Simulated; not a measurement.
# The cost of calculations on C4H11NO

C4H11NO (SMILES COC(C)CN) has 17 atoms, and is taken here as neutral and with spin multiplicity 1. A run at the CCSD(T)/def2-SVP level (139 basis functions) finished in 38 s, on 2 threads of an Arm Neoverse V2. Every run below took under a minute.

Neighbour distances include: C–O 1.40 to 1.42 Å, C–N 1.46 Å, C–C 1.53 Å, N–H 1.02 Å. Single points, computed with an electronic-structure code. Each run used 2 threads of an Arm Neoverse V2.

| Method | Basis | Energy (hartree) | Correlation energy (hartree) | Wall time | Notes |
| --- | --- | --- | --- | --- | --- |
| MP2 | def2-TZVPP (340 functions) | −288.43723 | −1.15636 | 12 s | 6 frozen orbitals |
| CCSD(T) | def2-SVP (139 functions) | −287.98431 | −1.03035 | 38 s | 6 frozen orbitals |

No ratio is drawn from the two times, since the runs differ in settings.

Another geometry was used too. Neighbour distances include: C–O 1.41 Å, C–N 1.46 Å, C–C 1.53 to 1.54 Å, N–H 1.01 to 1.02 Å. Single point, run with an electronic-structure code. Settings: def2-SVP (139 functions); no search from other starts. r²SCAN-D4 took 2.2 s on 2 threads of an Arm Neoverse V2. Result: energy −288.61315 hartree, HOMO–LUMO gap 6.70 eV.

The CCSD(T)/def2-SVP run was launched with `dft run input.yaml --threads 2 --pin off --max-ram 5220MiB --events-out events.jsonl --progress --plain --runs-dir runs`.

Each time is the wall time of a single run on a host shared with other jobs, which makes it rough. The times of the program are those of a development build of December 2026. Unless noted, its times include a search for a lower state from other starts. The results hold for the settings shown, and need not be converged.
